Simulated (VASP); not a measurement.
The cost of calculations on CmAs

The system is a crystal of composition CmAs. A run at the HSE06 level (2 atoms, 6×6×6 k mesh) finished in 51 min in VASP, with 4 MPI ranks on an Intel Xeon Platinum 8259CL (Cascade Lake).

Cell: 2 atoms, space group Pm-3m, edges of 3.648 Å, angles of 90°, 24.28 Å³ per atom. Single points, run with VASP 6.6.1.

Method  Basis                 k mesh  Gap (eV)  Pressure (GPa)  Net moment (μB)  Wall time  Hardware                                                Notes
PBE+U   PAW (As, Cm), 500 eV  8×8×8   none      −2.6            –                52 s       1 MPI rank, Intel Xeon                                  U = 4 eV on Cm; no spin polarisation; also fields on a grid
HSE06   PAW (As, Cm), 400 eV  6×6×6   none      −2.0            7.00             51 min     4 MPI ranks, Intel Xeon Platinum 8259CL (Cascade Lake)  spin-polarised; also populations

No cost ratio is given, since the runs differ in hardware and settings. The time of HSE06 includes a first step with PBE, which took 31 s.

Each step of the HSE06 run was launched with:
    mpirun -np 4 vasp_std > vasp.out

Times are wall-clock times, each measured once on a host shared with other jobs, which makes it rough. Some runs may not have reached the lowest state. The results hold for the settings shown, and need not be converged.
